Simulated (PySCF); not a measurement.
# Timings for C6H10O2: KT2 and PBE0

C6H10O2 (SMILES O=CC1CCOCC1) has 18 atoms, and is taken here as neutral and with spin multiplicity 1. A TDDFT calculation at the PBE0/def2-SVPD level (246 basis functions) took 52 s in PySCF, on 1 thread of an Arm Neoverse V2. Every run below took under a minute.

Neighbour distances: C–O 1.20 to 1.41 Å, C–C 1.51 to 1.53 Å, C–H 1.09 to 1.11 Å. TDDFT calculations with polarisability, computed with PySCF 2.14.0 (with in-house routines). Settings: def2-SVPD (246 functions); density fitting. Each one ran with 1 thread of an Arm Neoverse V2.

| Method | Lowest singlet excitation (eV) | HOMO–LUMO gap (eV) | Wall time | Notes |
| --- | --- | --- | --- | --- |
| KT2 | 3.92 | 3.83 | 51 s | 3 singlets |
| PBE0 | 4.23 | 6.31 | 52 s | 6 singlets and 2 triplets |

No cost ratio is given, since the runs differ in settings.

Each time is the wall time of a single run on a shared host, where other jobs can slow it. Results belong to these settings; their convergence is not shown here.
